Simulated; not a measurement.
# How long does B2PLYP take for Ta2?

Ta2 has 2 atoms, and is taken here as neutral and with spin multiplicity 9, which need not be its ground state. A run at the B2PLYP/def2-QZVPP level (162 basis functions) took 14 s, on one NVIDIA H100 GPU and 2 threads of an AMD EPYC 7R13 (Zen 3). Every run below took under five minutes.

Neighbour distances: Ta–Ta 2.42 Å. Single points, run with an electronic-structure code. Settings: core potential.

| Method | Basis | Energy (hartree) | Correlation energy (hartree) | Wall time | Hardware | Notes |
| --- | --- | --- | --- | --- | --- | --- |
| BLYP | def2-SVP (64 functions) | −113.68499 | – | 27 s | 1 thread, Arm Neoverse V2 | unrestricted |
| PBE | def2-SVP (64 functions) | −113.79014 | – | 24 s | 1 thread, Arm Neoverse V2 | unrestricted |
| B97M-V | def2-SVP (64 functions) | −113.71716 | – | 93 s | 1 thread, Arm Neoverse V2 | unrestricted |
| r²SCAN | def2-SVP (64 functions) | −113.78050 | – | 61 s | 1 thread, Arm Neoverse V2 | unrestricted; also forces |
| HF | def2-SVP (64 functions) | −112.54332 | – | 4.1 s | 1 thread, Arm Neoverse V2 | unrestricted |
| B3LYP | def2-SVP (64 functions) | −113.74887 | – | 3.9 s | 1 thread, Arm Neoverse V2 | unrestricted |
| PBE0 | def2-SVP (64 functions) | −113.69933 | – | 6.0 s | 1 thread, Arm Neoverse V2 | unrestricted; also forces |
| ωB97M-V | def2-SVP (64 functions) | −113.52542 | – | 35 s | 1 thread, Arm Neoverse V2 | unrestricted; also forces |
| B2PLYP | def2-SVP (64 functions) | −113.31975 | – | 13 s | 1 thread, Arm Neoverse V2 | 8 frozen orbitals; unrestricted |
| B2PLYP | def2-QZVPP (162 functions) | −113.35712 | – | 14 s | 1 × NVIDIA H100 + 2 threads, AMD EPYC 7R13 (Zen 3) | 8 frozen orbitals; unrestricted |
| RPA@PBE | def2-SVP (64 functions) | −112.83469 | −0.31853 | 27 s | 1 thread, Arm Neoverse V2 | 8 frozen orbitals; unrestricted |
| MRCISD+Q(10,11) | def2-SVP (64 functions) | −112.71957 | – | 37 s | 1 thread, Arm Neoverse V2 | frozen core; restricted open-shell |
| CCSD(T) | def2-SVP (64 functions) | −112.72237 | −0.19130 | 31 s | 1 thread, Arm Neoverse V2 | 8 frozen orbitals; restricted open-shell; also forces |
| CCSDT(Q) | def2-SVP (64 functions) | −112.72509 | −0.19402 | 92 s | 1 thread, Arm Neoverse V2 | 8 frozen orbitals; restricted open-shell |

No ratio to PBE/def2-SVP is drawn for the higher levels, because of different hardware or settings or searches for a lower state. ⟨S²⟩ of the unrestricted determinant reaches 20.24, against 20.00 for a pure spin state. CCSDT(Q)/def2-SVP lies 2.72 millihartree below CCSD(T)/def2-SVP. A busy host probably lengthened the run of B2PLYP/def2-QZVPP.

The B2PLYP/def2-QZVPP run was launched with `dft run in.yaml --threads 2 --pin off --events-out ev --progress --plain --max-ram 24576MiB --backend cuda --devices 0, --max-vram 18GiB`.

Each time is the wall time of a single run on a shared host, where other jobs can slow it. Other jobs may have used the GPU too. The times of the program are those of a development build of December 2026. Unless noted, its times include a search for a lower state from other starts. Results belong to these settings; their convergence is not shown here.
